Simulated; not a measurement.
# C2H6OSW: results and run times by method

C2H6OSW (SMILES [CH3][W]([CH3])(=[O])=[S]) has 11 atoms, and is taken here as neutral and with spin multiplicity 1. A run at the CCSD(T)/def2-TZVPP level (275 basis functions) took 8.9 min, on 4 threads of an Arm Neoverse V2. Every run below took under ten minutes.

Neighbour distances: W–S 2.13 Å, W–O 1.69 Å, W–C 2.10 Å, C–H 1.09 to 1.10 Å. Single points, run with an electronic-structure code. Settings: core potential. Each run used 4 threads of an Arm Neoverse V2.

| Method | Basis | Energy (hartree) | Correlation energy (hartree) | HOMO–LUMO gap (eV) | Dipole (D) | Wall time | Notes |
| --- | --- | --- | --- | --- | --- | --- | --- |
| BLYP-D4 | def2-TZVPP (275 functions) | −620.49655 | – | 2.84 | – | 3.5 s |  |
| revPBE-D4 | def2-TZVPP (275 functions) | −620.52449 | – | 2.91 | – | 3.2 s |  |
| B97M-V | def2-TZVPP (275 functions) | −620.41350 | – | 3.30 | – | 15 s |  |
| r²SCAN-D4 | def2-TZVPP (275 functions) | −620.46861 | – | 3.23 | 3.55 | 9.0 s | also forces |
| HSE06-D4 | def2-TZVPP (275 functions) | −620.18950 | – | 4.05 | – | 5.5 s |  |
| LC-ωPBE | def2-TZVPP (275 functions) | −620.31665 | – | 9.54 | – | 4.2 s |  |
| PBE0-D4 | def2-TZVPP (275 functions) | −620.20588 | – | 4.82 | – | 4.6 s |  |
| PBE-QIDH | def2-TZVPP (275 functions) | −619.99440 | – | – | – | 10 s | 8 frozen orbitals |
| MP2 | def2-QZVPP (502 functions) | −619.58375 | −1.40751 | – | – | 38 s | 8 frozen orbitals |
| RPA@PBE | def2-TZVPP (275 functions) | −620.01217 | −1.93495 | – | – | 13 s | 8 frozen orbitals |
| CCSD(T) | def2-TZVPP (275 functions) | −619.49912 | −1.34258 | – | – | 8.9 min | 8 frozen orbitals |

With matching settings and hardware, PBE-QIDH/def2-TZVPP took about 2.9 times as long as BLYP-D4/def2-TZVPP, RPA@PBE/def2-TZVPP about 3.6 times and CCSD(T)/def2-TZVPP about 150 times. No ratio to BLYP-D4/def2-TZVPP is drawn for r²SCAN-D4/def2-TZVPP or MP2/def2-QZVPP, since the runs differ in settings.

The CCSD(T)/def2-TZVPP run was launched with `dft run in.yaml --threads 4 --pin off --events-out ev --progress --plain --max-ram 11315MiB`.

Each time is the wall time of a single run on a shared host, where other jobs can slow it. The times of the program are those of a development build of December 2026. Unless noted, its times include a search for a lower state from other starts. The results hold for the settings shown, and need not be converged.
